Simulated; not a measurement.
# The cost of calculations on CH4FInO

CH4FInO has 8 atoms, and is taken here as neutral and with spin multiplicity 1. A run at the r²SCAN-D4/def2-SVP level (88 basis functions) took 2.3 s, on 1 thread of an Arm Neoverse V2. Every run below took under ten seconds.

Neighbour distances: In–O 2.20 Å, C–F 1.56 Å, C–O 1.29 Å, C–H 1.10 Å. No bond of normal length joins CH2FInO, H and H, which come within 0.80 Å. Single points, run with an electronic-structure code. Each run used 1 thread of an Arm Neoverse V2.

| Method | Basis | Energy (hartree) | Wall time | Notes |
| --- | --- | --- | --- | --- |
| r²SCAN-D4 | def2-SVP (88 functions) | −405.51020 | 2.3 s | no search from other starts; core potential |
| HF | STO-3G (46 functions) | −5894.39489 | 0.52 s |  |

No cost ratio is given, since the runs differ in settings.

The r²SCAN-D4/def2-SVP run was launched with `dft run input.yaml --threads 1 --pin off --max-ram 2610MiB --events-out events.jsonl --progress --plain --runs-dir runs`.

Times are wall-clock times, each measured once on a host shared with other jobs, which makes it rough. The program was a development build of December 2026, and later builds may differ in speed. Unless noted, its times include a search for a lower state from other starts. Results belong to these settings; their convergence is not shown here.
